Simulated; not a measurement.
# Timings for Ge3Se2: PBE, MP2 and more

Ge3Se2 has 5 atoms, and is taken here as neutral and with spin multiplicity 5, which need not be its ground state. A run at the MP2/def2-TZVP level (240 basis functions) took 26 s, on 4 threads of an Arm Neoverse V2, building on an earlier run.

Neighbour distances: Ge–Se 2.41 to 2.58 Å, Ge–Ge 2.63 Å. Single points, run with an electronic-structure code. Settings: unrestricted; no search from other starts. Hardware for each run: 4 threads of an Arm Neoverse V2.
- BLYP-D4 (def2-TZVP, 240 functions; started from an earlier run): 8.5 s; energy −11034.44349 hartree
- PBE-D4 (def2-TZVP, 240 functions; started from an earlier run): 7.5 s; energy −11032.52631 hartree
- r²SCAN-D4 (def2-TZVP, 240 functions; started from an earlier run): 20 s; energy −11034.11418 hartree
- HF (STO-3G, 90 functions): 2.2 s; energy −10902.38515 hartree
- PBE0-D4 (def2-TZVP, 240 functions; started from an earlier run): 19 s; energy −11032.81940 hartree
- MP2 (def2-TZVP, 240 functions; 45 frozen orbitals; started from an earlier run): 26 s; energy −11027.01430 hartree, correlation energy −1.18260 hartree

No ratio to PBE-D4/def2-TZVP is drawn for r²SCAN-D4/def2-TZVP, PBE0-D4/def2-TZVP or MP2/def2-TZVP, because of a start from an earlier run.

The MP2/def2-TZVP run was launched with `dft run in.yaml --threads 4 --pin off --events-out ev --progress --plain --max-ram 4787MiB`.

Each time is the wall time of a single run on a host shared with other jobs, which makes it rough. The times of the program are those of a development build of December 2026. Results belong to these settings; their convergence is not shown here.
